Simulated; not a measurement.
# Timings for CH5BFLiSi: PBE0, CCSD(T) and more

CH5BFLiSi has 10 atoms, and is taken here as neutral and with spin multiplicity 1. A run at the CCSD(T)/def2-SVP level (94 basis functions) needed 11 s, on 2 threads of an Intel Xeon at 2.5 GHz (Skylake/Cascade Lake).

Neighbour distances include: Si–C 1.83 Å, Li–Si 2.51 Å, B–F 1.43 Å, Li–F 1.83 Å. Single points, computed with an electronic-structure code. Hardware for each run: 2 threads of an Intel Xeon at 2.5 GHz (Skylake/Cascade Lake).

| Method | Basis | Energy (hartree) | Correlation energy (hartree) | HOMO–LUMO gap (eV) | Dipole (D) | Wall time | Notes |
| --- | --- | --- | --- | --- | --- | --- | --- |
| PBE0 | def2-TZVPD (219 functions) | −462.64824 | – | 5.37 | 3.55 | 14 s | also forces |
| MP2 | def2-TZVPP (224 functions) | −462.13548 | −0.69862 | – | – | 10 s | 8 frozen orbitals |
| CCSD(T) | def2-SVP (94 functions) | −461.71809 | −0.58495 | – | – | 11 s | 8 frozen orbitals |

No ratio to PBE0/def2-TZVPD is drawn for MP2/def2-TZVPP or CCSD(T)/def2-SVP, since the runs differ in settings.

The CCSD(T)/def2-SVP run was launched with `dft run input.yaml --threads 2 --pin off --max-ram 4350MiB --events-out events.jsonl --progress --plain --runs-dir runs`.

Each time is the wall time of a single run on a host shared with other jobs, which makes it rough. The times of the program are those of a development build of December 2026. Unless noted, its times include a search for a lower state from other starts. The results hold for the settings shown, and need not be converged.
